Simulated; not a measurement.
# AlPH3Cl3 at 3 levels of theory: results, times and hardware

AlPH3Cl3 has 8 atoms, and is taken here with a charge of −1 and with spin multiplicity 2. A run at the B3LYP-D4/def2-TZVPD level (251 basis functions) took 23 s, on 2 threads of an AMD EPYC 7R13 (Zen 3), building on an earlier run.

Neighbour distances: Al–Cl 2.12 to 2.13 Å, Al–P 2.49 Å, P–H 1.43 Å. Single points, run with an electronic-structure code. Settings: def2-TZVPD (251 functions); unrestricted; no search from other starts. Hardware for each run: 2 threads of an AMD EPYC 7R13 (Zen 3).

| Method | Energy (hartree) | Wall time | Notes |
| --- | --- | --- | --- |
| PBE-D4 | −1965.61329 | 11 s | started from an earlier run |
| B3LYP-D4 | −1966.57282 | 23 s | started from an earlier run |
| PBE0-D4 | −1965.77516 | 34 s |  |

No ratio to PBE-D4 is drawn for B3LYP-D4 or PBE0-D4, because of different settings or a start from an earlier run. The highest filled level lies above zero in at least one run, where the extra charge is then held only by the finite basis.

The B3LYP-D4 run was launched with `dft run in.yaml --threads 2 --pin off --events-out ev --progress --plain --max-ram 22528MiB --backend cpu`.

Each time is the wall time of a single run on a host shared with other jobs, which makes it rough. The program was a development build of December 2026, and later builds may differ in speed. The results hold for the settings shown, and need not be converged.
